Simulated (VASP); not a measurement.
# Cd2Zn4Se6 at 2 levels of theory: results, times and hardware

The system is an interface cell of composition Cd2Zn4Se6. A run at the HSE06 level (12 atoms, 4×4×1 k mesh) needed 39 min in VASP, with 1 MPI rank on an Intel Xeon (Emerald Rapids).

Cell: 12 atoms, edges of 3.977, 3.977 and 20.563 Å, angles of 90°, 90° and 120°. Single points with forces and stress, computed with VASP 6.6.1. Settings: plane waves to 400 eV with PAW (Cd, Se, Zn); no spin polarisation.

| Method | k mesh | Gap (eV) | Largest force (eV/Å) | Wall time | Hardware | Notes |
| --- | --- | --- | --- | --- | --- | --- |
| PBEsol | 6×6×1 | 0.57 | 0.036 | 2.9 min | 1 MPI rank, Intel Xeon Platinum 8481C (Sapphire Rapids) |  |
| HSE06 | 4×4×1 | 1.69 | 0.040 | 39 min | 1 MPI rank, Intel Xeon (Emerald Rapids) | PRECFOCK = Fast; also fields on a grid |

No cost ratio is given, since the runs differ in hardware and settings. The time of HSE06 includes a first step with PBE, which took 57 s.

Each step of the HSE06 run was launched with `mpirun -np 1 vasp_std > vasp.out`.

Times are wall-clock times, each measured once on a host shared with other jobs, which makes it rough. Gaps lie between the cell's highest filled and lowest empty level on the k mesh. The results hold for the settings shown, and need not be converged.
